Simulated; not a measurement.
# LiMgN2H2Br: results and run times by method

LiMgN2H2Br has 7 atoms, and is taken here as neutral and with spin multiplicity 1. A run at the r²SCAN-D4/def2-SVP level (97 basis functions) needed 4.2 s, on 1 thread of an Arm Neoverse V1. Every run below took under ten seconds.

Neighbour distances include: Mg–Br 2.35 Å, Mg–N 2.03 Å, Li–Mg 2.70 Å, N–N 1.22 Å. Single points, computed with an electronic-structure code. Hardware for each run: 1 thread of an Arm Neoverse V1.
- r²SCAN-D4 (def2-SVP, 97 functions; no search from other starts): 4.2 s; energy −2891.93840 hartree
- HF (STO-3G, 44 functions): 0.32 s; energy −2857.85478 hartree

No cost ratio is given, since the runs differ in settings.

The r²SCAN-D4/def2-SVP run was launched with `dft run input.yaml --threads 1 --pin off --max-ram 2610MiB --events-out events.jsonl --progress --plain --runs-dir runs`.

Times are wall-clock times, each measured once on a shared host, where other jobs can slow it. The times of the program are those of a development build of December 2026. Unless noted, its times include a search for a lower state from other starts. The results hold for the settings shown, and need not be converged.
